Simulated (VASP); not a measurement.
# Timings for FeCuS2: PBE, r²SCAN and more

The system is a crystal of composition FeCuS2. A run at the r²SCAN+U level (4 atoms, 5×5×4 k mesh) finished in 7.1 min in VASP, with 1 MPI rank on an Intel Xeon Platinum 8375C (Ice Lake). Every run below took under ten minutes.

Cell: 4 atoms, space group P-4m2, edges of 3.726, 3.726 and 5.194 Å, angles of 90°, 18.03 Å³ per atom. Single points with forces, stress and populations, run with VASP 6.6.1. Settings: spin-polarised.

| Method | Basis | k mesh | Gap (eV) | Pressure (GPa) | Largest force (eV/Å) | Net moment (μB) | Wall time | Hardware | Notes |
| --- | --- | --- | --- | --- | --- | --- | --- | --- | --- |
| PBE+U | PAW (Cu, Fe, S), 600 eV | 7×7×5 | none | 3.7 | 3.379 | 3.84 | 2.2 min | 1 MPI rank, Intel Xeon Platinum 8488C (Sapphire Rapids) | U = 7 eV on Cu |
| PBEsol+U | PAW (Cu, Fe, S), 600 eV | 5×5×4 | none | 1.5 | 3.267 | 3.84 | 97 s | 1 MPI rank, Intel Xeon Platinum 8375C (Ice Lake) | U = 1 eV on Fe, 1 eV on Cu; also fields on a grid |
| r²SCAN+U | PAW (Cu, Fe, S), 660 eV | 5×5×4 | none | 4.6 | 3.427 | 3.70 | 7.1 min | 1 MPI rank, Intel Xeon Platinum 8375C (Ice Lake) | U = 1 eV on Fe, 1 eV on Cu; also fields on a grid |

No ratio to PBE+U is drawn for r²SCAN+U, since the runs differ in hardware and settings. The forces show that the atoms are well away from equilibrium. The time of r²SCAN+U includes a first step with PBE, which took 1.8 min. A busy host probably lengthened the run of PBE+U.

Each step of the r²SCAN+U run was launched with `mpirun -np 1 vasp_std > vasp.out`.

Times are wall-clock times, each measured once on a shared host, where other jobs can slow it. The results hold for the settings shown, and need not be converged.
